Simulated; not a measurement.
# Timings for AcSi3: PBE and r²SCAN

The system is a crystal of composition AcSi3. A relaxation at fixed volume at the r²SCAN-D4 level (8 atoms, 4×4×6 k mesh) needed 16 s, on 8 threads of an Arm Neoverse V1.

Starting cell: 8 atoms, space group P6_3/mmc, edges of 6.513, 6.513 and 4.649 Å, angles of 90°, 90° and 120°, 21.35 Å³ per atom. Relaxations at fixed volume, run with an electronic-structure code. Settings: plane waves to 600 eV with PAW; a 4×4×6 k mesh; no spin polarisation. Each one ran with 8 threads of an Arm Neoverse V1.
- PBE-D4: 7.5 s; no gap
- r²SCAN-D4: 16 s; no gap

No cost ratio is given, because of possibly different numbers of steps.

The r²SCAN-D4 run was launched with `dft run input.yaml --threads 8 --pin off --max-ram 12288MiB --backend cpu --events-out ev --progress --plain --runs-dir out`.

Times are wall-clock times, each measured once on a host shared with other jobs, which makes it rough. The program was a development build of December 2026, and later builds may differ in speed. Results belong to these settings; their convergence is not shown here.
